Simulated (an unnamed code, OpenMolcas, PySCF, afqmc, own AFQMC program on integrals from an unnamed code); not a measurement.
The cost of calculations on Si2

Si2 has 2 atoms, and is taken here with a charge of +1 and with spin multiplicity 2. A run at the CCSDT(Q)/cc-pVTZ level (68 basis functions) took 53 s in the unnamed code, on 1 thread of an AMD EPYC 7R43 (Zen 3).

Neighbour distances: Si–Si 2.29 Å. Single points, computed with the unnamed code.

Method    Basis                   Energy (hartree)  Correlation energy (hartree)  Wall time  Hardware                                           Notes
LDA       cc-pVTZ (68 functions)  −576.25315        –                             5.5 s      1 thread, AMD EPYC 7R43 (Zen 3)                    unrestricted
PBE       cc-pVTZ (68 functions)  −578.28330        –                             15 s       1 thread, AMD EPYC 7R43 (Zen 3)                    unrestricted
B97M-V    cc-pVTZ (68 functions)  −578.42547        –                             58 s       1 thread, AMD EPYC 7R43 (Zen 3)                    unrestricted
r²SCAN    cc-pVTZ (68 functions)  −578.51906        –                             47 s       1 thread, AMD EPYC 7R43 (Zen 3)                    unrestricted; also forces
HF        cc-pVTZ (68 functions)  −577.51594        –                             4.4 s      1 thread, AMD EPYC 7R43 (Zen 3)                    unrestricted
B3LYP     cc-pVTZ (68 functions)  −578.61286        –                             11 s       1 thread, AMD EPYC 7R43 (Zen 3)                    unrestricted
PBE0      cc-pVTZ (68 functions)  −578.33051        –                             15 s       1 thread, AMD EPYC 7R43 (Zen 3)                    unrestricted; also forces
ωB97M-V   cc-pVTZ (68 functions)  −578.53611        –                             34 s       1 thread, AMD EPYC 7R43 (Zen 3)                    unrestricted; also forces
B2PLYP    cc-pVTZ (68 functions)  −578.33479        –                             8.0 s      1 thread, AMD EPYC 7R43 (Zen 3)                    10 frozen orbitals; unrestricted
MP2       6-31G (26 functions)    −577.46628        −0.05091                      2.0 s      1 thread, Intel Xeon Platinum 8375C (Ice Lake)     10 frozen orbitals; unrestricted; density fitting
RPA@PBE   cc-pVTZ (68 functions)  −577.78032        −0.29081                      22 s       1 thread, AMD EPYC 7R43 (Zen 3)                    10 frozen orbitals; unrestricted
CCSD(T)   cc-pVTZ (68 functions)  −577.66515        −0.18036                      16 s       1 thread, AMD EPYC 7R43 (Zen 3)                    10 frozen orbitals; restricted open-shell; also forces
CCSDT(Q)  cc-pVTZ (68 functions)  −577.66822        −0.18344                      53 s       1 thread, AMD EPYC 7R43 (Zen 3)                    10 frozen orbitals; restricted open-shell
full CI   6-31G (26 functions)    −577.48858        –                             18 s       1 × NVIDIA H100 + 1 thread, AMD EPYC 7R13 (Zen 3)  10 frozen orbitals; restricted open-shell
full CI   cc-pVDZ (36 functions)  −577.62323        –                             2.7 min    1 thread, Arm Neoverse V1                          10 frozen orbitals; restricted open-shell

No ratio to PBE/cc-pVTZ is drawn for the higher levels, because of different hardware or settings or searches for a lower state. ⟨S²⟩ of the unrestricted determinant reaches 1.87, against 0.75 for a pure spin state. CCSDT(Q)/cc-pVTZ lies 3.07 millihartree below CCSD(T)/cc-pVTZ.

The geometry is the same as above. Single point, run with afqmc (an in-house AFQMC program). Settings: cc-pVQZ (118 functions); restricted open-shell; 7 correlated electrons; integrals made beforehand. AFQMC/CISD (phaseless, with the CISD trial state; statistical error 0.27 millihartree) result: energy −577.67880 hartree.

Another geometry was used too. Neighbour distances: Si–Si 2.17 Å. Single points, computed with PySCF 2.14.0. Settings: STO-6G (18 functions); unrestricted. Each run used 1 thread of an Intel Xeon Platinum 8488C (Sapphire Rapids).

Method   Energy (hartree)  Correlation energy (hartree)  Notes
PBE      −576.16715        –
r²SCAN   −576.44044        –
B3LYP    −576.46799        –
B2PLYP   −576.19926        –                             10 frozen orbitals
MP2      −575.48680        −0.04875                      10 frozen orbitals
CISD     −575.51037        −0.07233                      10 frozen orbitals
CCSD(T)  −575.51557        −0.07753                      10 frozen orbitals
CCSDT    −575.51759        −0.07955                      10 frozen orbitals

⟨S²⟩ of the unrestricted determinant reaches 1.75, against 0.75 for a pure spin state. CCSDT lies 2.02 millihartree below CCSD(T).

The geometry is the same as just above. Single points, run with OpenMolcas 26.06. Settings: STO-3G (18 functions). Each run used 1 thread of an Arm Neoverse V2.

Method   Energy (hartree)  Notes
PBE      −571.57196        unrestricted
r²SCAN   −571.83985        unrestricted
HF       −570.90289        unrestricted
PBE0     −571.63729        unrestricted
CCSD(T)  −570.95794        10 frozen orbitals; restricted open-shell

⟨S²⟩ of the unrestricted determinant reaches 1.75, against 0.75 for a pure spin state.

The CCSDT(Q)/cc-pVTZ run was launched with:
    dft run in.yaml --threads 1 --pin off --events-out ev --progress --plain --max-ram 2393MiB

Times are wall-clock times, each measured once on a shared host, where other jobs can slow it. Other jobs may have used the GPU too. The unnamed code was a development build of December 2026, and later builds may differ in speed. Unless noted, its times include a search for a lower state from other starts. The results hold for the settings shown, and need not be converged.
